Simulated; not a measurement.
# What r²SCAN and CCSD(T) cost for C4H4F4Se

C4H4F4Se (SMILES C=C(F)[Se]CC(F)(F)F) has 13 atoms, and is taken here as neutral and with spin multiplicity 1. A run at the CCSD(T)/def2-SVP level (164 basis functions) finished in 2.2 min, on 4 threads of an Arm Neoverse V1. Every run below took under five minutes.

Neighbour distances: C–Se 1.90 to 1.95 Å, C–F 1.34 to 1.35 Å, C–C 1.33 to 1.51 Å, C–H 1.09 to 1.10 Å. Single points, run with an electronic-structure code. Hardware for each run: 4 threads of an Arm Neoverse V1.
- MP2 (def2-TZVPP, 352 functions; 17 frozen orbitals): 23 s; energy −2953.51713 hartree, correlation energy −1.90733 hartree
- CCSD(T) (def2-SVP, 164 functions; 17 frozen orbitals): 2.2 min; energy −2952.21489 hartree, correlation energy −1.57843 hartree

No ratio is drawn from the two times, since the runs differ in settings.

Another geometry was used too. Neighbour distances: C–Se 1.92 to 1.97 Å, C–F 1.34 Å, C–C 1.32 to 1.50 Å, C–H 1.07 to 1.09 Å. Single point, run with an electronic-structure code. Settings: def2-SVP (164 functions); no search from other starts. r²SCAN-D4 took 2.9 s on 4 threads of an Arm Neoverse V1. Result: energy −2954.75724 hartree.

The CCSD(T)/def2-SVP run was launched with `dft run input.yaml --threads 4 --pin off --max-ram 7830MiB --events-out events.jsonl --progress --plain --runs-dir runs`.

Times are wall-clock times, each measured once on a host shared with other jobs, which makes it rough. The program was a development build of December 2026, and later builds may differ in speed. Unless noted, its times include a search for a lower state from other starts. Results belong to these settings; their convergence is not shown here.
